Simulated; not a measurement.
# The cost of calculations on GaAs

The system is a periodic cell of composition GaAs. A run at the HSE06 level (64 atoms, 1×1×1 k mesh) needed 1.9 min, on one NVIDIA H100 GPU and 2 threads of an AMD EPYC 7R13 (Zen 3).

Cell: 64 atoms, space group P1, edges of 10.958 Å, angles of 90°, 20.56 Å³ per atom. Single points with forces, populations and analysis of states, run with an electronic-structure code. Settings: plane waves to 420 eV with PAW; a 1×1×1 k mesh; no spin polarisation. Hardware for each run: one NVIDIA H100 GPU and 2 threads of an AMD EPYC 7R13 (Zen 3).
- PBE (also fields on a grid): 17 s; gap 0.81 eV, largest force 5.417 eV/Å
- HSE06: 1.9 min; gap 1.43 eV, largest force 5.645 eV/Å

No ratio is drawn from the two times, since the runs differ in settings. From PBE to HSE06 the gap goes from 0.81 to 1.43 eV. The forces show that the atoms are well away from equilibrium.

The HSE06 run was launched with `dft run in.yaml --threads 2 --pin off --max-ram 30400MiB --runs-dir r --events-out ev --progress --plain --backend cuda --devices 0, --max-vram 18GiB`.

Each time is the wall time of a single run on a shared host, where other jobs can slow it. Other jobs may have used the GPU too. The times of the program are those of a development build of December 2026. Gaps are read on the k mesh, which can miss the band edges. The results hold for the settings shown, and need not be converged.
